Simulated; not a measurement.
# What PBE and r²SCAN cost for SiTe7

The system is a crystal of composition SiTe7. A run at the r²SCAN level (8 atoms, 12×12×2 k mesh) needed 58 s, on 1 thread of an Intel Xeon Platinum 8259CL (Cascade Lake).

Cell: 8 atoms, space group P-3m1, edges of 4.130, 4.130 and 16.177 Å, angles of 90°, 90° and 120°, 29.87 Å³ per atom. Single points with forces and stress, run with an electronic-structure code. Settings: no spin polarisation. Each one ran with 1 thread of an Intel Xeon Platinum 8259CL (Cascade Lake).
- PBE (plane waves to 420 eV with PAW; 6×6×2 mesh): 12 s; no gap, pressure 0.0 GPa, largest force 0.077 eV/Å
- r²SCAN (plane waves to 500 eV with PAW; 12×12×2 mesh): 58 s; no gap, pressure −0.5 GPa, largest force 0.096 eV/Å

No cost ratio is given, since the runs differ in settings.

The r²SCAN run was launched with `dft run input.yaml --threads 1 --pin off --max-ram 2560MiB --backend cpu --events-out ev --progress --plain --runs-dir out`.

Each time is the wall time of a single run on a shared host, where other jobs can slow it. The times of the program are those of a development build of December 2026. The results hold for the settings shown, and need not be converged.
